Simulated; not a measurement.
C2H5BClFSi at 8 levels of theory: results, times and hardware

C2H5BClFSi (SMILES FC1B[SiH](Cl)C1) has 11 atoms, and is taken here as neutral and with spin multiplicity 1. A run at the CCSD(T)/def2-TZVPP level (278 basis functions) finished in 4.9 min, on 4 threads of an Arm Neoverse V1.

Neighbour distances include: Si–Cl 2.06 Å, Si–C 1.91 Å, B–Si 2.01 Å, C–F 1.35 Å. Single points, computed with an electronic-structure code. Hardware for each run: 4 threads of an Arm Neoverse V1.

Method     Basis                       Energy (hartree)  Correlation energy (hartree)  HOMO–LUMO gap (eV)  Dipole (D)  Wall time  Notes
PBE-D4     def2-TZVPP (278 functions)  −953.13488        –                             4.27                1.51        3.5 s      also forces
r²SCAN-D4  def2-TZVPP (278 functions)  −953.54488        –                             4.83                1.53        7.0 s      also forces
B3LYP-D4   def2-TZVPP (278 functions)  −953.75786        –                             6.08                1.52        7.0 s      also forces
PBE0-D4    def2-TZVPP (278 functions)  −953.21587        –                             6.46                –           4.4 s
ωB97X-V    def2-TZVPP (278 functions)  −953.53092        –                             10.97               –           11 s
B2PLYP     def2-TZVPP (278 functions)  −953.29655        –                             –                   –           8.5 s      14 frozen orbitals
MP2        def2-QZVPP (518 functions)  −952.38843        −1.06776                      –                   –           32 s       14 frozen orbitals
CCSD(T)    def2-TZVPP (278 functions)  −952.37217        −1.08193                      –                   –           4.9 min    14 frozen orbitals

With matching settings and hardware, r²SCAN-D4/def2-TZVPP took about 2.0 times as long as PBE-D4/def2-TZVPP, and B3LYP-D4/def2-TZVPP about 2.0 times. No ratio to PBE-D4/def2-TZVPP is drawn for the other higher levels, since the runs differ in settings.

The CCSD(T)/def2-TZVPP run was launched with:
    dft run in.yaml --threads 4 --pin off --events-out ev --progress --plain --max-ram 10444MiB

Each time is the wall time of a single run on a host shared with other jobs, which makes it rough. The program was a development build of December 2026, and later builds may differ in speed. Unless noted, its times include a search for a lower state from other starts. The results hold for the settings shown, and need not be converged.
